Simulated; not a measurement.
Timings for CoSi4: PBE, CCSD(T) and more

CoSi4 has 5 atoms, and is taken here as neutral and with spin multiplicity 4, which need not be its ground state. A run at the CCSD(T)/def2-SVP level (103 basis functions) finished in 24 s, on 4 threads of an Arm Neoverse V2, building on an earlier run.

Neighbour distances: Co–Si 2.30 to 2.62 Å, Si–Si 2.38 to 2.77 Å. Single points, computed with an electronic-structure code. Settings: unrestricted; no search from other starts. Hardware for each run: 4 threads of an Arm Neoverse V2.

Method     Basis                      Energy (hartree)  Correlation energy (hartree)  Wall time  Notes
PBE-D4     def2-TZVP (193 functions)  −2539.96583       –                             5.0 s      started from an earlier run
r²SCAN-D4  def2-TZVP (193 functions)  −2540.63018       –                             36 s       started from an earlier run
HF         STO-3G (54 functions)      −2508.77185       –                             1.1 s
PBE0-D4    def2-TZVP (193 functions)  −2540.02517       –                             26 s       started from an earlier run
ωB97M-V    def2-TZVP (193 functions)  −2540.56066       –                             97 s       started from an earlier run
PBE-QIDH   def2-TZVP (193 functions)  −2539.45174       –                             43 s       25 frozen orbitals; started from an earlier run
MP2        def2-TZVP (193 functions)  −2537.93344       −0.92304                      14 s       25 frozen orbitals; started from an earlier run
CCSD(T)    def2-SVP (103 functions)   −2537.18733       −0.76228                      24 s       25 frozen orbitals; started from an earlier run

No ratio to PBE-D4/def2-TZVP is drawn for the higher levels, because of different settings or a start from an earlier run. ⟨S²⟩ of the unrestricted determinant reaches 6.05, against 3.75 for a pure spin state. The T1 diagnostic reaches 0.084, so coupled cluster is less dependable here than usual.

The CCSD(T)/def2-SVP run was launched with:
    dft run in.yaml --threads 4 --pin off --events-out ev --progress --plain --max-ram 4787MiB

Each time is the wall time of a single run on a shared host, where other jobs can slow it. The times of the program are those of a development build of December 2026. Results belong to these settings; their convergence is not shown here.
